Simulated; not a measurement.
# How long does CCSD(T) take for BSiNH3F?

BSiNH3F has 7 atoms, and is taken here with a charge of +1 and with spin multiplicity 2. A run at the CCSD(T)/def2-SVP level (75 basis functions) took 6.6 s, on 1 thread of an Intel Xeon 6975P-C (Granite Rapids). Every run below took under ten seconds.

Neighbour distances include: Si–F 1.89 Å, Si–N 1.75 Å, B–Si 2.36 Å, B–F 1.49 Å. Single points, computed with an electronic-structure code. Settings: unrestricted. Hardware for each run: 1 thread of an Intel Xeon 6975P-C (Granite Rapids).
- PBE0 (def2-TZVPD, 184 functions; also forces): 6.6 s; energy −470.26502 hartree
- MP2 (def2-TZVPP, 177 functions; 8 frozen orbitals): 3.6 s; energy −469.76348 hartree, correlation energy −0.62526 hartree
- CCSD(T) (def2-SVP, 75 functions; 8 frozen orbitals): 6.6 s; energy −469.34796 hartree, correlation energy −0.53526 hartree

No ratio to PBE0/def2-TZVPD is drawn for MP2/def2-TZVPP or CCSD(T)/def2-SVP, since the runs differ in settings.

The CCSD(T)/def2-SVP run was launched with `dft run input.yaml --threads 1 --pin off --max-ram 2610MiB --events-out events.jsonl --progress --plain --runs-dir runs`.

Times are wall-clock times, each measured once on a shared host, where other jobs can slow it. The program was a development build of December 2026, and later builds may differ in speed. Unless noted, its times include a search for a lower state from other starts. The results hold for the settings shown, and need not be converged.
